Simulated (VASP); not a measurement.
# Rh2In: results and run times by method

The system is a crystal of composition Rh2In. A run at the HSE06 level (3 atoms, 4×4×4 k mesh) needed 15 min in VASP, on one NVIDIA H100 GPU and 1 MPI rank on an Intel Xeon Platinum 8481C (Sapphire Rapids).

Cell: 3 atoms, space group Fm-3m, edges of 4.088 Å, angles of 60°, 16.10 Å³ per atom. Single points, computed with VASP 6.6.1. Settings: plane waves to 520 eV with PAW (In_d, Rh_pv); no spin polarisation.

| Method | k mesh | Gap (eV) | Pressure (GPa) | Wall time | Hardware |
| --- | --- | --- | --- | --- | --- |
| PBE | 8×8×8 | none | 33.0 | 84 s | 1 MPI rank, AMD EPYC 7571 |
| HSE06 | 4×4×4 | none | 27.6 | 15 min | 1 × NVIDIA H100 + 1 MPI rank, Intel Xeon Platinum 8481C (Sapphire Rapids) |

No ratio is drawn from the two times, since the runs differ in hardware and settings. The time of HSE06 includes a first step with PBE, which took 14 s.

Each step of the HSE06 run was launched with `mpirun -np 1 vasp_std > vasp.out`.

Each time is the wall time of a single run on a host shared with other jobs, which makes it rough. Other jobs may have used the GPU too. The 4×4×4 mesh is coarse, and a denser one would cost more. The results hold for the settings shown, and need not be converged.
